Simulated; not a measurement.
# CHSi: results and run times by method

CHSi has 3 atoms, and is taken here as neutral and with spin multiplicity 6, which need not be its ground state. A run at the CCSD(T)/def2-QZVPP level (157 basis functions) finished in 11 s, on one NVIDIA H100 GPU and 2 threads of an AMD EPYC 7R13 (Zen 3). Every run below took under a minute.

Neighbour distances: Si–C 1.89 Å, C–H 1.10 Å. Single points, run with an electronic-structure code.

| Method | Basis | Energy (hartree) | Correlation energy (hartree) | Wall time | Hardware | Notes |
| --- | --- | --- | --- | --- | --- | --- |
| BLYP | 6-31G (24 functions) | −327.79828 | – | 0.27 s | 1 thread, Intel Xeon 6975P-C (Granite Rapids) | unrestricted |
| PBE | 6-31G (24 functions) | −327.62279 | – | 0.27 s | 1 thread, Intel Xeon 6975P-C (Granite Rapids) | unrestricted |
| r²SCAN | 6-31G (24 functions) | −327.78939 | – | 0.60 s | 1 thread, Intel Xeon 6975P-C (Granite Rapids) | unrestricted |
| HF | 6-31G (24 functions) | −327.10897 | – | 0.12 s | 1 thread, Intel Xeon 6975P-C (Granite Rapids) | unrestricted |
| B3LYP | 6-31G (24 functions) | −327.83724 | – | 0.36 s | 1 thread, Intel Xeon 6975P-C (Granite Rapids) | unrestricted |
| PBE0 | 6-31G (24 functions) | −327.66140 | – | 0.33 s | 1 thread, Intel Xeon 6975P-C (Granite Rapids) | unrestricted |
| ωB97M-V | 6-31G (24 functions) | −327.77726 | – | 1.4 s | 1 thread, Intel Xeon 6975P-C (Granite Rapids) | unrestricted |
| B2PLYP | 6-31G (24 functions) | −327.63408 | – | 0.36 s | 1 thread, Intel Xeon 6975P-C (Granite Rapids) | 6 frozen orbitals; unrestricted |
| RPA@PBE | 6-31G (24 functions) | −327.23329 | −0.13533 | 0.30 s | 1 thread, Intel Xeon 6975P-C (Granite Rapids) | 6 frozen orbitals; unrestricted |
| CCSD(T) | 6-31G (24 functions) | −327.18849 | −0.07952 | 0.27 s | 1 thread, Intel Xeon 6975P-C (Granite Rapids) | 6 frozen orbitals; unrestricted |
| CCSD(T) | def2-QZVPP (157 functions) | −327.37386 | −0.19153 | 11 s | 1 × NVIDIA H100 + 2 threads, AMD EPYC 7R13 (Zen 3) | 6 frozen orbitals; unrestricted |
| CCSDT(Q) | 6-31G (24 functions) | −327.18894 | −0.07996 | 1.3 s | 1 thread, Intel Xeon 6975P-C (Granite Rapids) | 6 frozen orbitals; unrestricted |
| CCSDTQ | 6-31G (24 functions) | −327.18895 | −0.07998 | 14 s | 1 thread, Intel Xeon 6975P-C (Granite Rapids) | 6 frozen orbitals; unrestricted |
| full CI | 6-31G (24 functions) | −327.18892 | – | 17 s | 1 thread, Intel Xeon 6975P-C (Granite Rapids) | 6 frozen orbitals; restricted open-shell |

No ratio to PBE/6-31G is drawn for the higher levels, because of different hardware or settings or searches for a lower state. CCSDTQ/6-31G lies 0.46 millihartree below CCSD(T)/6-31G.

The CCSD(T)/def2-QZVPP run was launched with `dft run in.yaml --threads 2 --pin off --events-out ev --progress --plain --max-ram 24576MiB --backend cuda --devices 0, --max-vram 18GiB`.

Times are wall-clock times, each measured once on a shared host, where other jobs can slow it. Other jobs may have used the GPU too. The program was a development build of December 2026, and later builds may differ in speed. Unless noted, its times include a search for a lower state from other starts. Results belong to these settings; their convergence is not shown here.
